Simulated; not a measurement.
# C3H9GeNSi at 2 levels of theory: results, times and hardware

C3H9GeNSi has 15 atoms, and is taken here as neutral and with spin multiplicity 1. A run at the CCSD(T)/def2-SVP level (151 basis functions) finished in 35 s, on 4 threads of an Arm Neoverse V1. Every run below took under a minute.

Neighbour distances include: Ge–N 1.85 Å, Si–N 1.74 Å, Si–C 1.88 to 2.32 Å, C–C 1.36 to 1.52 Å. Single points, run with an electronic-structure code. Each one ran with 4 threads of an Arm Neoverse V1.

| Method | Basis | Energy (hartree) | Correlation energy (hartree) | Wall time | Notes |
| --- | --- | --- | --- | --- | --- |
| MP2 | def2-TZVPP (340 functions) | −2538.74636 | −1.07888 | 10 s | 18 frozen orbitals |
| CCSD(T) | def2-SVP (151 functions) | −2538.08933 | −0.98741 | 35 s | 18 frozen orbitals |

No cost ratio is given, since the runs differ in settings.

The CCSD(T)/def2-SVP run was launched with `dft run input.yaml --threads 4 --pin off --max-ram 7830MiB --events-out events.jsonl --progress --plain --runs-dir runs`.

Each time is the wall time of a single run on a shared host, where other jobs can slow it. The program was a development build of December 2026, and later builds may differ in speed. Unless noted, its times include a search for a lower state from other starts. Results belong to these settings; their convergence is not shown here.
